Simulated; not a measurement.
CH4AlFOSn at 3 levels of theory: results, times and hardware

CH4AlFOSn has 9 atoms, and is taken here as neutral and with spin multiplicity 1. A run at the CCSD(T)/def2-SVP level (106 basis functions) needed 8.1 s, on 2 threads of an Intel Xeon 6975P-C (Granite Rapids).

Neighbour distances include: Al–Sn 2.74 Å, Sn–C 2.23 Å, Al–F 1.68 Å, Al–O 1.71 Å. Single points, computed with an electronic-structure code. Settings: core potential. Hardware for each run: 2 threads of an Intel Xeon 6975P-C (Granite Rapids).

Method   Basis                       Energy (hartree)  Correlation energy (hartree)  Wall time  Notes
MP2      def2-TZVPP (241 functions)  −671.05547        −1.05170                      4.8 s      12 frozen orbitals
CCSD(T)  def2-SVP (106 functions)    −670.36073        −0.72253                      8.1 s      12 frozen orbitals

No ratio is drawn from the two times, since the runs differ in settings.

Another geometry was used too. Neighbour distances include: Al–Sn 2.66 Å, Sn–C 2.25 Å, Al–F 1.67 Å, Al–O 1.68 Å. Single point, computed with an electronic-structure code. Settings: def2-SVP (106 functions); no search from other starts; core potential. r²SCAN-D4 took 1.1 s on 2 threads of an Intel Xeon 6975P-C (Granite Rapids). Result: energy −672.12244 hartree, HOMO–LUMO gap 1.86 eV.

The CCSD(T)/def2-SVP run was launched with:
    dft run input.yaml --threads 2 --pin off --max-ram 4350MiB --events-out events.jsonl --progress --plain --runs-dir runs

Times are wall-clock times, each measured once on a host shared with other jobs, which makes it rough. The program was a development build of December 2026, and later builds may differ in speed. Unless noted, its times include a search for a lower state from other starts. Results belong to these settings; their convergence is not shown here.
